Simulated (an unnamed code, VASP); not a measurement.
# LiLuF4: results and run times by method

The system is a crystal of composition LiLuF4. A relaxation of cell and atoms at the r²SCAN+rVV10 level (6 atoms, 6×6×4 k mesh) needed 60 min in VASP, with 1 MPI rank on an AMD EPYC (Zen 5).

Starting cell: 6 atoms, space group P4/mmm, edges of 3.673, 3.673 and 5.157 Å, angles of 90°, 11.60 Å³ per atom. Relaxation of cell and atoms, run with VASP 6.6.1. Settings: plane waves to 830 eV with PAW (F, Li_sv, Lu); a 6×6×4 k mesh; no spin polarisation. r²SCAN+rVV10 took 60 min with 1 MPI rank on an AMD EPYC (Zen 5). Result: relaxed volume 11.50 Å³/atom, gap 7.17 eV.

The time of r²SCAN+rVV10 includes a first relaxation with PBE, which took 14 min.

Starting cell: 6 atoms, space group P1, edges of 4.166, 4.244 and 6.896 Å, angles of 89°, 89.8° and 90.6°, 20.31 Å³ per atom. Relaxation of cell and atoms, computed with the unnamed code. Settings: plane waves to 420 eV with PAW; a 4×4×4 k mesh; no spin polarisation; PBEsol. Result: relaxed volume 14.34 Å³/atom, gap 6.24 eV.

Each step of the r²SCAN+rVV10 run was launched with `mpirun -np 1 vasp_std > vasp.out`.

Each time is the wall time of a single run on a host shared with other jobs, which makes it rough. Gaps are read on the k mesh, which can miss the band edges. The results hold for the settings shown, and need not be converged.
